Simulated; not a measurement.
# What PBEsol and HSE06 cost for WGa31As32

The system is a supercell of composition WGa31As32 with a charge of −1 per cell. A run at the HSE06 level (64 atoms, 1×1×1 shifted k mesh) took 44 s, on one NVIDIA GB200 GPU and 8 threads of an Arm Neoverse V2.

Cell: 64 atoms, edges of 11.320 Å, angles of 90°, 22.67 Å³ per atom. Single point with forces, populations and analysis of states, computed with an electronic-structure code. Settings: plane waves to 420 eV with PAW; a 1×1×1 shifted k mesh; no spin polarisation; symmetry off. HSE06 took 44 s on one NVIDIA GB200 GPU and 8 threads of an Arm Neoverse V2. Result: largest force 0.348 eV/Å.

At one k point in this cell, the results of HSE06 may be off.

Starting cell: 64 atoms, edges of 11.320 Å, angles of 90°, 22.67 Å³ per atom. Its atoms' positions may differ from those above. Relaxation of the atoms, computed with an electronic-structure code. Further output: populations. Settings: plane waves to 420 eV with PAW; a 1×1×1 shifted k mesh; no spin polarisation; symmetry off. PBEsol took 5.2 s on one NVIDIA GB200 GPU and 8 threads of an Arm Neoverse V2. Result: gap 0.29 eV.

The HSE06 run was launched with `dft run in.yaml --threads 8 --pin off --max-ram 118750MiB --runs-dir r --events-out ev --progress --plain --backend cuda --devices 0, --max-vram 170GiB`.

Each time is the wall time of a single run on a shared host, where other jobs can slow it. Other jobs may have used the GPU too. The times of the program are those of a development build of December 2026. Gaps lie between the cell's highest filled and lowest empty level on the k mesh. Results belong to these settings; their convergence is not shown here.
